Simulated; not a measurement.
# How long does r²SCAN take for C2H6GaNS?

C2H6GaNS (SMILES C[N]1C[S][GaH]1) has 11 atoms, and is taken here as neutral and with spin multiplicity 3, which need not be its ground state. A run at the r²SCAN-D4/def2-SVP level (122 basis functions) needed 15 s, on 2 threads of an AMD EPYC (Zen 3). Every run below took under a minute.

Neighbour distances include: Ga–S 2.49 Å, Ga–N 2.12 Å, C–S 1.79 Å, C–N 1.41 to 1.43 Å. Single points, run with an electronic-structure code. Settings: unrestricted. Each one ran with 2 threads of an AMD EPYC (Zen 3).

| Method | Basis | Energy (hartree) | Wall time | Notes |
| --- | --- | --- | --- | --- |
| r²SCAN-D4 | def2-SVP (122 functions) | −2456.96505 | 15 s | no search from other starts |
| HF | STO-3G (48 functions) | −2426.18783 | 25 s |  |

No ratio is drawn from the two times, since the runs differ in settings.

The r²SCAN-D4/def2-SVP run was launched with `dft run input.yaml --threads 2 --pin off --max-ram 4350MiB --events-out events.jsonl --progress --plain --runs-dir runs`.

Each time is the wall time of a single run on a host shared with other jobs, which makes it rough. The times of the program are those of a development build of December 2026. Unless noted, its times include a search for a lower state from other starts. The results hold for the settings shown, and need not be converged.
